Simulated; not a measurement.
# C2H2LiP at 2 levels of theory: results, times and hardware

C2H2LiP (SMILES [Li][C]#CP) has 6 atoms, and is taken here as neutral and with spin multiplicity 1. A run at the r²SCAN-D4/def2-SVP level (65 basis functions) finished in 1.1 s, on 2 threads of an Arm Neoverse V1.

Neighbour distances: C–P 1.77 Å, C–C 1.22 Å, Li–C 1.85 Å, P–H 1.40 Å. Single points, computed with an electronic-structure code. Each run used 2 threads of an Arm Neoverse V1.
- r²SCAN-D4 (def2-SVP, 65 functions; no search from other starts): 1.1 s; energy −425.96158 hartree
- HF (STO-3G, 26 functions): 0.08 s; energy −420.12870 hartree

No cost ratio is given, since the runs differ in settings.

The r²SCAN-D4/def2-SVP run was launched with `dft run input.yaml --threads 2 --pin off --max-ram 4350MiB --events-out events.jsonl --progress --plain --runs-dir runs`.

Times are wall-clock times, each measured once on a shared host, where other jobs can slow it. The times of the program are those of a development build of December 2026. Unless noted, its times include a search for a lower state from other starts. The results hold for the settings shown, and need not be converged.
